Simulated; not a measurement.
# GaAl6: results and run times by method

GaAl6 has 7 atoms, and is taken here as neutral and with spin multiplicity 2. A run at the CCSD(T)/def2-SVP level (140 basis functions) took 47 s, on 4 threads of an Arm Neoverse V1, building on an earlier run.

Neighbour distances: Ga–Al 2.53 to 2.86 Å, Al–Al 2.58 to 2.92 Å. Single points, run with an electronic-structure code. Settings: unrestricted; no search from other starts. Hardware for each run: 4 threads of an Arm Neoverse V1.

| Method | Basis | Energy (hartree) | Correlation energy (hartree) | Dipole (D) | Wall time | Notes |
| --- | --- | --- | --- | --- | --- | --- |
| PBE-D4 | def2-TZVP (270 functions) | −3378.46957 | – | – | 13 s | started from an earlier run |
| r²SCAN-D4 | def2-TZVP (270 functions) | −3379.36233 | – | – | 42 s | started from an earlier run |
| HF | def2-TZVP (270 functions) | −3374.72592 | – | – | 2.5 min | started from an earlier run |
| B3LYP-D4 | 6-31G (105 functions) | −3379.12649 | – | – | 8.0 s |  |
| BHLYP-D4 | def2-TZVP (270 functions) | −3379.46115 | – | – | 49 s | started from an earlier run |
| PBE0-D4 | def2-TZVP (270 functions) | −3378.61094 | – | 0.58 | 50 s | started from an earlier run; also forces |
| B2GP-PLYP | cc-pVDZ (135 functions) | −3377.91277 | – | – | 70 s | 39 frozen orbitals; also forces |
| MP2 | def2-TZVP (270 functions) | −3375.41077 | −0.68481 | – | 36 s | 39 frozen orbitals; started from an earlier run |
| RPA@PBE | def2-TZVP (270 functions) | −3375.76326 | −1.13511 | – | 22 s | 39 frozen orbitals; started from an earlier run |
| CCSD(T) | def2-SVP (140 functions) | −3374.64382 | −0.67713 | – | 47 s | 39 frozen orbitals; started from an earlier run |

No ratio to PBE-D4/def2-TZVP is drawn for the higher levels, because of different settings or a start from an earlier run. ⟨S²⟩ of the unrestricted determinant reaches 2.14, against 0.75 for a pure spin state. The T1 diagnostic reaches 0.077, so coupled cluster is less dependable here than usual.

The CCSD(T)/def2-SVP run was launched with `dft run in.yaml --threads 4 --pin off --events-out ev --progress --plain --max-ram 4787MiB`.

Times are wall-clock times, each measured once on a host shared with other jobs, which makes it rough. The program was a development build of December 2026, and later builds may differ in speed. Results belong to these settings; their convergence is not shown here.
